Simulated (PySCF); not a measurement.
# C5H10O2S: results and run times by method

C5H10O2S (SMILES COC(=O)C(C)SC) has 18 atoms, and is taken here as neutral and with spin multiplicity 1. A TDDFT calculation at the PBE0/def2-SVPD level (253 basis functions) finished in 41 s in PySCF, on 1 thread of an Arm Neoverse V2. Every run below took under a minute.

Neighbour distances: C–S 1.82 to 1.84 Å, C–O 1.21 to 1.42 Å, C–C 1.51 to 1.52 Å, C–H 1.09 Å. TDDFT calculations with polarisability, run with PySCF 2.14.0 (with in-house routines). Settings: density fitting. Each run used 1 thread of an Arm Neoverse V2.

| Method | Basis | Lowest singlet excitation (eV) | HOMO–LUMO gap (eV) | Wall time | Notes |
| --- | --- | --- | --- | --- | --- |
| PBE0 | def2-SVPD (253 functions) | 4.86 | 6.27 | 41 s | 6 singlets and 2 triplets |
| WP04 | 6-31++G** (208 functions) | 4.66 | 5.20 | 26 s | 1 singlet and 5 triplets; Tamm–Dancoff |

No ratio is drawn from the two times, since the runs differ in settings.

Times are wall-clock times, each measured once on a host shared with other jobs, which makes it rough. Results belong to these settings; their convergence is not shown here.
